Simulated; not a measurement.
# Ga2H6S2 at 2 levels of theory: results, times and hardware

Ga2H6S2 has 10 atoms, and is taken here as neutral and with spin multiplicity 1. A run at the CCSD(T)/def2-SVP level (130 basis functions) took 23 s, on 2 threads of an Arm Neoverse V2. Every run below took under a minute.

Neighbour distances: Ga–Ga 2.81 Å, Ga–S 2.22 to 2.41 Å, Ga–H 1.55 to 1.75 Å, S–H 1.35 Å. Single points, run with an electronic-structure code. Each one ran with 2 threads of an Arm Neoverse V2.

| Method | Basis | Energy (hartree) | Correlation energy (hartree) | Wall time | Notes |
| --- | --- | --- | --- | --- | --- |
| MP2 | def2-TZVPP (264 functions) | −4645.99644 | −0.84770 | 11 s | 28 frozen orbitals |
| CCSD(T) | def2-SVP (130 functions) | −4645.15036 | −0.77700 | 23 s | 28 frozen orbitals |

No ratio is drawn from the two times, since the runs differ in settings.

The CCSD(T)/def2-SVP run was launched with `dft run input.yaml --threads 2 --pin off --max-ram 6090MiB --events-out events.jsonl --progress --plain --runs-dir runs`.

Each time is the wall time of a single run on a host shared with other jobs, which makes it rough. The times of the program are those of a development build of December 2026. Unless noted, its times include a search for a lower state from other starts. The results hold for the settings shown, and need not be converged.
